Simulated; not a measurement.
# The cost of calculations on ZnSe4

The system is a crystal of composition ZnSe4. A run at the r²SCAN level (10 atoms, 8×8×2 k mesh) finished in 2.2 min, on 1 thread of an Intel Xeon at 2.7 GHz. Every run below took under ten minutes.

Cell: 10 atoms, space group P2_1/m, edges of 4.047, 3.944 and 18.330 Å, angles of 90°, 94.7° and 90°, 29.16 Å³ per atom. Single points with forces and stress, computed with an electronic-structure code. Settings: an 8×8×2 k mesh; no spin polarisation. Each run used 1 thread of an Intel Xeon at 2.7 GHz.

| Method | Basis | Gap (eV) | Pressure (GPa) | Largest force (eV/Å) | Wall time | Notes |
| --- | --- | --- | --- | --- | --- | --- |
| PBE | PAW, 420 eV | none | 0.0 | 0.003 | 6.4 min | also bands on a path, DOS, Bader charges, populations and fields on a grid |
| r²SCAN | PAW, 500 eV | none | −1.5 | 0.334 | 2.2 min |  |

No cost ratio is given, since the runs differ in settings.

The r²SCAN run was launched with `dft run input.yaml --threads 1 --pin off --max-ram 2560MiB --backend cpu --events-out ev --progress --plain --runs-dir out`.

Each time is the wall time of a single run on a host shared with other jobs, which makes it rough. The times of the program are those of a development build of December 2026. Results belong to these settings; their convergence is not shown here.
